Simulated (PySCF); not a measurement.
# How long does PBE0 take for C7H9NO?

C7H9NO (SMILES CC#CC1CNC(=O)C1) has 18 atoms, and is taken here as neutral and with spin multiplicity 1. An NMR calculation at the PBE0/pcSseg-1 level (198 basis functions) finished in 53 s in PySCF, on 1 thread of an Arm Neoverse N1. Every run below took under five minutes.

Neighbour distances include: C–O 1.21 Å, C–N 1.35 to 1.44 Å, C–C 1.20 to 1.54 Å, N–H 1.01 Å. NMR calculations, run with PySCF 2.14.0 (with in-house routines). Settings: pcSseg-1 (198 functions); density fitting. Hardware for each run: 1 thread of an Arm Neoverse N1.
- PBE0 (also field gradients): 53 s; mean C shielding 119.6 ppm, mean H shielding 28.95 ppm, HOMO–LUMO gap 7.94 eV
- ωB97X-D: 62 s; mean C shielding 119.4 ppm, mean H shielding 29.11 ppm, HOMO–LUMO gap 11.68 eV

No ratio is drawn from the two times, since the runs differ in settings.

Each time is the wall time of a single run on a shared host, where other jobs can slow it. Results belong to these settings; their convergence is not shown here.
